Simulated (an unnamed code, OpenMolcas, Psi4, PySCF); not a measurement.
RbBr: results and run times by method

RbBr (SMILES [Br][Rb]) has 2 atoms, and is taken here as neutral and with spin multiplicity 3, which need not be its ground state. A run at the full CI/STO-3G level (40 basis functions) finished in 8.7 s in the unnamed code, on 1 thread of an Arm Neoverse V1.

Neighbour distances: Rb–Br 2.94 Å. Single points, run with the unnamed code. Settings: unrestricted. Each run used 1 thread of an Arm Neoverse V1.

Method    Basis                     Energy (hartree)  Correlation energy (hartree)  Wall time  Notes
BLYP      def2-TZVP (81 functions)  −2598.17095       –                             54 s       core potential
PBE       def2-TZVP (81 functions)  −2597.78635       –                             36 s       core potential
r²SCAN    STO-3G (40 functions)     −5455.11160       –                             41 s
HF        def2-TZVP (81 functions)  −2596.17623       –                             9.3 s      core potential
B3LYP     def2-TZVP (81 functions)  −2598.21989       –                             38 s       core potential
HSE06     def2-TZVP (81 functions)  −2597.87994       –                             29 s       core potential
PBE0      def2-TZVP (81 functions)  −2597.87669       –                             30 s       core potential
PBE-QIDH  def2-TZVP (81 functions)  −2597.49954       –                             35 s       9 frozen orbitals; core potential
MP2       def2-TZVP (81 functions)  −2596.49671       −0.32048                      9.9 s      9 frozen orbitals; core potential
RPA@PBE   def2-TZVP (81 functions)  −2596.67385       −0.51513                      59 s       9 frozen orbitals; core potential
CCSD(T)   def2-TZVP (81 functions)  −2596.52303       −0.34680                      28 s       9 frozen orbitals; core potential
CCSDT     STO-3G (40 functions)     −5452.23495       −0.01984                      6.0 s      23 frozen orbitals
CCSDT(Q)  STO-3G (40 functions)     −5452.23494       −0.01983                      12 s       23 frozen orbitals
full CI   STO-3G (40 functions)     −5452.23493       –                             8.7 s      23 frozen orbitals

No ratio to PBE/def2-TZVP is drawn for the higher levels, because of different settings or searches for a lower state. MP2/def2-TZVP gives 92 % of the correlation energy of CCSD(T)/def2-TZVP.

The geometry is the same as above. Single points, computed with Psi4 1.11. Settings: def2-TZVP (81 functions); unrestricted; core potential.

Method      Energy (hartree)  Correlation energy (hartree)  Dipole (D)  Hardware                                       Notes
PBE         −2597.78636       –                             1.52        1 thread, Intel Xeon 6975P-C (Granite Rapids)  also forces
r²SCAN      −2598.17154       –                             2.11        1 thread, Intel Xeon 6975P-C (Granite Rapids)  also forces
HF          −2596.17623       –                             3.22        1 thread, AMD EPYC 7R43 (Zen 3)                also forces
B3LYP       −2598.21990       –                             1.67        1 thread, Intel Xeon 6975P-C (Granite Rapids)  also forces
DSD-PBEP86  −2597.21564       –                             –           1 thread, AMD EPYC 9R45 (Zen 5)                9 frozen orbitals; density fitting for correlation
MP2         −2596.49671       −0.32048                      –           1 thread, AMD EPYC 7R43 (Zen 3)                9 frozen orbitals
MP3         −2596.50958       −0.33335                      –           1 thread, AMD EPYC 9R45 (Zen 5)                9 frozen orbitals
CCSD        −2596.51449       −0.33826                      –           1 thread, AMD EPYC 7R43 (Zen 3)                9 frozen orbitals

MP2 gives 95 % of the correlation energy of CCSD.

The geometry is the same as above. Single points, run with PySCF 2.14.0. Settings: def2-TZVP (81 functions); unrestricted; core potential. Each one ran with 1 thread of an Arm Neoverse V2.

Method   Energy (hartree)  Correlation energy (hartree)  Dipole (D)  Notes
PBE      −2597.78635       –                             1.52
r²SCAN   −2598.17141       –                             2.11
PBE0     −2597.87669       –                             1.94
B2PLYP   −2597.71036       –                             –           9 frozen orbitals
CCSD(T)  −2596.52303       −0.34680                      –           9 frozen orbitals

The geometry is the same as above. Single points, run with OpenMolcas 26.06. Settings: def2-TZVP (81 functions); unrestricted; core potential. Each one ran with 1 thread of an Arm Neoverse V1.

Method  Energy (hartree)  Dipole (D)
PBE     −2597.78636       1.52
r²SCAN  −2598.17145       2.11
HF      −2596.17623       3.22
PBE0    −2597.87670       1.94

The full CI/STO-3G run was launched with:
    dft run input.yaml --threads 1 --pin off --max-ram 2610MiB --events-out events.jsonl --progress --plain --runs-dir runs

Times are wall-clock times, each measured once on a shared host, where other jobs can slow it. The unnamed code was a development build of December 2026, and later builds may differ in speed. Unless noted, its times include a search for a lower state from other starts. Results belong to these settings; their convergence is not shown here.
